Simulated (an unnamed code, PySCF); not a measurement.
# How long does CCSD(T) take for C3H11FOSi2?

C3H11FOSi2 (SMILES CC(C)[SiH2]O[SiH2]F) has 18 atoms, and is taken here as neutral and with spin multiplicity 1. A run at the CCSD(T)/def2-SVP level (161 basis functions) took 48 s in the unnamed code, on 4 threads of an Arm Neoverse V1.

Neighbour distances include: Si–F 1.63 Å, Si–O 1.63 to 1.67 Å, Si–C 1.88 Å, C–C 1.53 Å. NMR calculations, computed with PySCF 2.14.0 (with in-house routines). Settings: pcSseg-1 (188 functions); density fitting. Each one ran with 1 thread of an Arm Neoverse V1.
- KT2: mean C shielding 165.2 ppm, mean H shielding 28.61 ppm, HOMO–LUMO gap 6.33 eV
- PBE0 (also field gradients): mean C shielding 168.1 ppm, mean H shielding 28.80 ppm, HOMO–LUMO gap 8.68 eV

Neighbour distances include: Si–F 1.63 Å, Si–O 1.63 to 1.67 Å, Si–C 1.88 Å, C–C 1.53 Å. Single points, computed with the unnamed code. Each run used 4 threads of an Arm Neoverse V1.
- MP2 (def2-TZVPP, 393 functions; 15 frozen orbitals): 13 s; energy −873.76147 hartree, correlation energy −1.26016 hartree
- CCSD(T) (def2-SVP, 161 functions; 15 frozen orbitals): 48 s; energy −873.03194 hartree, correlation energy −1.10108 hartree

No cost ratio is given, since the runs differ in settings.

Another geometry was used too. Neighbour distances include: Si–F 1.61 Å, Si–O 1.60 to 1.63 Å, Si–C 1.91 Å, C–C 1.53 Å. Single point, run with the unnamed code. Settings: def2-SVP (161 functions); no search from other starts. r²SCAN-D4 took 2.1 s on 4 threads of an Arm Neoverse V1. Result: energy −874.52050 hartree.

The CCSD(T)/def2-SVP run was launched with `dft run input.yaml --threads 4 --pin off --max-ram 7830MiB --events-out events.jsonl --progress --plain --runs-dir runs`.

Times are wall-clock times, each measured once on a host shared with other jobs, which makes it rough. The unnamed code was a development build of December 2026, and later builds may differ in speed. Unless noted, its times include a search for a lower state from other starts. Results belong to these settings; their convergence is not shown here.
